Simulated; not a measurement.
CH4MgSe: results and run times by method

CH4MgSe has 7 atoms, and is taken here as neutral and with spin multiplicity 1. A run at the CCSD(T)/def2-TZVPP level (167 basis functions) needed 32 s, on 4 threads of an Arm Neoverse V1. Every run below took under a minute.

Neighbour distances: Mg–Se 2.43 Å, Mg–C 2.07 Å, Se–H 1.47 Å, C–H 1.09 Å. The geometry need not be a minimum. Single points, computed with an electronic-structure code. Each one ran with 4 threads of an Arm Neoverse V1.

Method     Basis                       Energy (hartree)  Correlation energy (hartree)  HOMO–LUMO gap (eV)  Wall time  Notes
LDA        def2-TZVPP (167 functions)  −2637.43066       –                             –                   0.65 s
PBE-D4     def2-TZVPP (167 functions)  −2641.65550       –                             –                   1.0 s
B97M-V     def2-TZVPP (167 functions)  −2641.71704       –                             –                   4.7 s
r²SCAN-D4  def2-TZVPP (167 functions)  −2642.13595       –                             –                   2.4 s
B3LYP-D4   def2-TZVPP (167 functions)  −2642.26934       –                             –                   1.4 s
PBE0-D4    def2-TZVPP (167 functions)  −2641.76044       –                             5.66                1.4 s
ωB97M-V    def2-TZVPP (167 functions)  −2642.02191       –                             –                   5.0 s
PBE-QIDH   def2-TZVPP (167 functions)  −2641.40121       –                             –                   2.5 s      11 frozen orbitals
MP2        def2-QZVPP (329 functions)  −2640.77911       −1.01500                      –                   7.5 s      11 frozen orbitals
RPA@PBE    def2-TZVPP (167 functions)  −2640.71885       −1.04590                      –                   2.4 s      11 frozen orbitals
CCSD(T)    def2-TZVPP (167 functions)  −2640.41493       −0.70898                      –                   32 s       11 frozen orbitals

At the same numerical settings on the same kind of machine, PBE-QIDH/def2-TZVPP took about 2.5 times as long as PBE-D4/def2-TZVPP, RPA@PBE/def2-TZVPP about 2.4 times and CCSD(T)/def2-TZVPP about 32 times. No ratio to PBE-D4/def2-TZVPP is drawn for MP2/def2-QZVPP, since the runs differ in settings.

The CCSD(T)/def2-TZVPP run was launched with:
    dft run in.yaml --threads 4 --pin off --events-out ev --progress --plain --max-ram 9574MiB

Times are wall-clock times, each measured once on a shared host, where other jobs can slow it. The times of the program are those of a development build of December 2026. Unless noted, its times include a search for a lower state from other starts. Results belong to these settings; their convergence is not shown here.
